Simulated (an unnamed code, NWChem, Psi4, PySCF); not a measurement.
# Timings for SiH2S: PBE, CCSD(T) and more

SiH2S (SMILES [SiH]S) has 4 atoms, and is taken here as neutral and with spin multiplicity 1. A run at the CCSD(T)/aug-pcseg-1 level (72 basis functions) finished in 3.6 s in the unnamed code, on 1 thread of an Intel Xeon at 2.5 GHz (Skylake/Cascade Lake).

Neighbour distances: Si–S 2.12 Å, S–H 1.35 Å, Si–H 1.52 Å. Single points, run with the unnamed code.

| Method | Basis | Energy (hartree) | Correlation energy (hartree) | Wall time | Hardware | Notes |
| --- | --- | --- | --- | --- | --- | --- |
| PBE-D4 | aug-pcseg-1 (72 functions) | −688.52402 | – | 2.2 s | 1 thread, Intel Xeon at 2.5 GHz (Skylake/Cascade Lake) |  |
| SVWN5 | aug-pcseg-1 (72 functions) | −686.31132 | – | 1.3 s | 1 thread, Intel Xeon at 2.5 GHz (Skylake/Cascade Lake) |  |
| B97M-V | aug-pcseg-1 (72 functions) | −688.64602 | – | 6.9 s | 1 thread, Intel Xeon at 2.5 GHz (Skylake/Cascade Lake) |  |
| r²SCAN | STO-3G (20 functions) | −681.02507 | – | 2.0 s | 1 thread, AMD EPYC 7R43 (Zen 3) |  |
| HF | aug-pcseg-1 (72 functions) | −687.55764 | – | 0.87 s | 1 thread, Intel Xeon at 2.5 GHz (Skylake/Cascade Lake) |  |
| B3LYP | aug-pcseg-1 (72 functions) | −688.88160 | – | 1.9 s | 1 thread, Intel Xeon at 2.5 GHz (Skylake/Cascade Lake) |  |
| ωB97M-V | aug-pcseg-1 (72 functions) | −688.78370 | – | 6.0 s | 1 thread, Intel Xeon at 2.5 GHz (Skylake/Cascade Lake) |  |
| ωB97X | aug-pcseg-1 (72 functions) | −688.82386 | – | 6.3 s | 1 thread, Intel Xeon at 2.5 GHz (Skylake/Cascade Lake) |  |
| B2PLYP | aug-pcseg-1 (72 functions) | −688.56180 | – | 4.2 s | 1 thread, Intel Xeon at 2.5 GHz (Skylake/Cascade Lake) | 10 frozen orbitals |
| MP2 | aug-pcseg-1 (72 functions) | −687.77820 | −0.22053 | 1.7 s | 1 thread, Intel Xeon at 2.5 GHz (Skylake/Cascade Lake) | 10 frozen orbitals |
| RPA@PBE | aug-pcseg-1 (72 functions) | −687.94352 | −0.40616 | 3.9 s | 1 thread, Intel Xeon at 2.5 GHz (Skylake/Cascade Lake) | 10 frozen orbitals |
| CCSD(T) | aug-pcseg-1 (72 functions) | −687.82201 | −0.26433 | 3.6 s | 1 thread, Intel Xeon at 2.5 GHz (Skylake/Cascade Lake) | 10 frozen orbitals |
| CCSDT | STO-3G (20 functions) | −679.97940 | −0.08536 | 0.30 s | 1 thread, AMD EPYC 7R43 (Zen 3) | 10 frozen orbitals |
| CCSDT(Q) | STO-3G (20 functions) | −679.97946 | −0.08542 | 0.26 s | 1 thread, AMD EPYC 7R43 (Zen 3) | 10 frozen orbitals |
| CCSDTQ | STO-3G (20 functions) | −679.97941 | −0.08538 | 1.9 s | 1 thread, AMD EPYC 7R43 (Zen 3) | 10 frozen orbitals |
| full CI | STO-3G (20 functions) | −679.97940 | – | 0.32 s | 1 thread, AMD EPYC 7R43 (Zen 3) | 10 frozen orbitals |

With matching settings and hardware, B97M-V/aug-pcseg-1 took about 5.4 times as long as SVWN5/aug-pcseg-1, ωB97M-V/aug-pcseg-1 about 4.7 times and RPA@PBE/aug-pcseg-1 about 3.1 times. No ratio to SVWN5/aug-pcseg-1 is drawn for some of the others, because of different hardware or settings or possibly different loads on the hosts. MP2/aug-pcseg-1 gives 83 % of the correlation energy of CCSD(T)/aug-pcseg-1.

The geometry is the same as above. Single points, computed with PySCF 2.14.0. Settings: STO-6G (20 functions). Each run used 1 thread of an Intel Xeon Platinum 8259CL (Cascade Lake).

| Method | Energy (hartree) | Correlation energy (hartree) | HOMO–LUMO gap (eV) | Dipole (D) | Notes |
| --- | --- | --- | --- | --- | --- |
| PBE | −686.03436 | – | 3.07 | 0.90 |  |
| r²SCAN | −686.34750 | – | 3.44 | 0.92 |  |
| PBE0 | −686.12110 | – | 5.24 | 0.88 |  |
| B2PLYP | −686.06024 | – | – | – | 10 frozen orbitals |
| MP2 | −685.23109 | −0.05855 | – | – | 10 frozen orbitals |
| CISD | −685.25158 | −0.07905 | – | – | 10 frozen orbitals |
| CCSD(T) | −685.25747 | −0.08493 | – | – | 10 frozen orbitals |
| CCSDT | −685.25805 | −0.08551 | – | – | 10 frozen orbitals |

CCSDT lies 0.58 millihartree below CCSD(T).

The geometry is the same as above. Single points, run with NWChem 7.3.0.

| Method | Basis | Energy (hartree) | Correlation energy (hartree) | HOMO–LUMO gap (eV) | Dipole (D) | Hardware | Notes |
| --- | --- | --- | --- | --- | --- | --- | --- |
| B97-D | def2-SVPD | −688.66246 | – | – | – | 1 thread, Intel Xeon Platinum 8559C (Emerald Rapids) |  |
| TPSS | 6-31G* (40 functions) | −688.86888 | – | 2.72 | 0.70 | 1 thread, Intel Xeon Platinum 8488C (Sapphire Rapids) | also forces |
| HF | def2-SVP (46 functions) | −687.38993 | – | 10.01 | 0.75 | 1 thread, Intel Xeon Platinum 8488C (Sapphire Rapids) | also forces |
| B3LYP | 6-31G* (40 functions) | −688.86034 | – | 4.03 | 0.72 | 1 thread, Intel Xeon Platinum 8488C (Sapphire Rapids) | also forces |
| MP2 | def2-SVP (46 functions) | −687.60529 | −0.21536 | – | – | 1 thread, Intel Xeon Platinum 8488C (Sapphire Rapids) | 10 frozen orbitals |

The geometry is the same as above. Single points, run with Psi4 1.11.

| Method | Basis | Energy (hartree) | Correlation energy (hartree) | HOMO–LUMO gap (eV) | Dipole (D) | Hardware | Notes |
| --- | --- | --- | --- | --- | --- | --- | --- |
| TPSS | 6-31G* (40 functions) | −688.86888 | – | 2.72 | 0.70 | 1 thread, AMD EPYC 7B13 (Zen 3) | also forces |
| PBE0 | def2-SVP (46 functions) | −688.38318 | – | 4.39 | 0.74 | 1 thread, AMD EPYC 7R43 (Zen 3) | also forces |
| MP4 | 6-31+G* (50 functions) | −687.80111 | −0.23110 | – | – | 1 thread, Intel Xeon Platinum 8259CL (Cascade Lake) | 10 frozen orbitals; Cartesian functions |
| CCSD | cc-pVTZ (96 functions) | −689.46088 | −0.31847 | – | – | 1 thread, Intel Xeon 6975P-C (Granite Rapids) | 10 frozen orbitals; sfX2C; Cholesky decomposition; Cholesky for correlation |

No ratio to TPSS/6-31G* is drawn for PBE0/def2-SVP, MP4/6-31+G* or CCSD/cc-pVTZ, since the runs differ in hardware and settings.

The CCSD(T)/aug-pcseg-1 run was launched with `dft run run.yaml --threads 1 --pin off --max-ram 2610MiB --events-out events.jsonl --progress --plain --runs-dir runs`.

Each time is the wall time of a single run on a shared host, where other jobs can slow it. The times of the unnamed code are those of a development build of December 2026. Unless noted, its times include a search for a lower state from other starts. Results belong to these settings; their convergence is not shown here.
